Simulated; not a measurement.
# What PBE0 and CCSD(T) cost for CH9AlNSi

CH9AlNSi has 13 atoms, and is taken here with a charge of +1 and with spin multiplicity 1. A run at the CCSD(T)/def2-SVP level (109 basis functions) needed 3.9 s, on 2 threads of an Intel Xeon 6975P-C (Granite Rapids). Every run below took under ten seconds.

Neighbour distances include: Al–Si 2.75 Å, Si–N 1.86 Å, Si–C 1.85 Å, Al–N 2.01 Å. Single points, computed with an electronic-structure code. Hardware for each run: 2 threads of an Intel Xeon 6975P-C (Granite Rapids).

| Method | Basis | Energy (hartree) | Correlation energy (hartree) | HOMO–LUMO gap (eV) | Wall time | Notes |
| --- | --- | --- | --- | --- | --- | --- |
| PBE0 | def2-TZVPD (241 functions) | −629.69702 | – | 7.79 | 8.1 s | also forces |
| MP2 | def2-TZVPP (272 functions) | −628.89678 | −0.59979 | – | 5.1 s | 12 frozen orbitals |
| CCSD(T) | def2-SVP (109 functions) | −628.55789 | −0.56144 | – | 3.9 s | 12 frozen orbitals |

No ratio to PBE0/def2-TZVPD is drawn for MP2/def2-TZVPP or CCSD(T)/def2-SVP, since the runs differ in settings.

The CCSD(T)/def2-SVP run was launched with `dft run input.yaml --threads 2 --pin off --max-ram 4350MiB --events-out events.jsonl --progress --plain --runs-dir runs`.

Times are wall-clock times, each measured once on a host shared with other jobs, which makes it rough. The program was a development build of December 2026, and later builds may differ in speed. Unless noted, its times include a search for a lower state from other starts. Results belong to these settings; their convergence is not shown here.
